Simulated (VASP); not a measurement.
How long does HSE06 take for AlP?

The system is a periodic cell of composition AlP. A run at the HSE06 level (64 atoms, 1×1×1 k mesh) finished in 14 min in VASP, with 1 MPI rank on an Intel Xeon Platinum 8259CL (Cascade Lake).

Cell: 64 atoms, space group F-43m, edges of 10.940 Å, angles of 90°, 20.46 Å³ per atom. Single points, run with VASP 6.6.1. Settings: a 1×1×1 k mesh; no spin polarisation.

Method  Basis                Gap (eV)  Pressure (GPa)  Wall time  Hardware                                               Notes
PBEsol  PAW (Al, P), 500 eV  1.42      0.4             3.5 min    1 MPI rank, AMD EPYC 7R13 (Zen 3)
r²SCAN  PAW (Al, P), 550 eV  1.90      0.5             18 min     1 MPI rank, AMD EPYC 7R13 (Zen 3)                      also fields on a grid
HSE06   PAW (Al, P), 400 eV  2.29      0.4             14 min     1 MPI rank, Intel Xeon Platinum 8259CL (Cascade Lake)  PRECFOCK = Fast

No ratio to PBEsol is drawn for r²SCAN or HSE06, since the runs differ in hardware or settings. The times of r²SCAN and HSE06 include a first step with PBE, which took 4.0 min and 2.7 min.

Each step of the HSE06 run was launched with:
    mpirun -np 1 vasp_gam > vasp.out

Each time is the wall time of a single run on a shared host, where other jobs can slow it. Gaps are read on the k mesh, which can miss the band edges. Results belong to these settings; their convergence is not shown here.
